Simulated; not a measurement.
# CH3SZn at 6 levels of theory: results, times and hardware

CH3SZn has 6 atoms, and is taken here with a charge of +1 and with spin multiplicity 1. A run at the CCSD(T)/def2-TZVPP level (179 basis functions) took 24 s, on 2 threads of an Intel Xeon 6975P-C (Granite Rapids). Every run below took under a minute.

Neighbour distances: Zn–C 1.92 Å, C–S 1.72 Å, S–H 1.36 to 1.37 Å, C–H 1.09 Å. Single points, run with an electronic-structure code. Settings: def2-TZVPP (179 functions). Each one ran with 2 threads of an Intel Xeon 6975P-C (Granite Rapids).

| Method | Energy (hartree) | Correlation energy (hartree) | HOMO–LUMO gap (eV) | Wall time | Notes |
| --- | --- | --- | --- | --- | --- |
| PBE-D4 | −2216.65582 | – | – | 2.5 s |  |
| r²SCAN-D4 | −2217.07041 | – | – | 4.3 s |  |
| B3LYP-D4 | −2217.21515 | – | – | 2.5 s |  |
| PBE0-D4 | −2216.70433 | – | 2.85 | 2.6 s |  |
| ωB97M-V | −2216.98982 | – | – | 6.5 s |  |
| CCSD(T) | −2215.45248 | −0.85475 | – | 24 s | 15 frozen orbitals |

At the same numerical settings on the same kind of machine, r²SCAN-D4 took about 1.8 times as long as PBE-D4, ωB97M-V about 2.7 times and CCSD(T) about 9.6 times.

The CCSD(T) run was launched with `dft run in.yaml --threads 2 --pin off --events-out ev --progress --plain --max-ram 4352MiB`.

Each time is the wall time of a single run on a host shared with other jobs, which makes it rough. The times of the program are those of a development build of December 2026. Unless noted, its times include a search for a lower state from other starts. The results hold for the settings shown, and need not be converged.
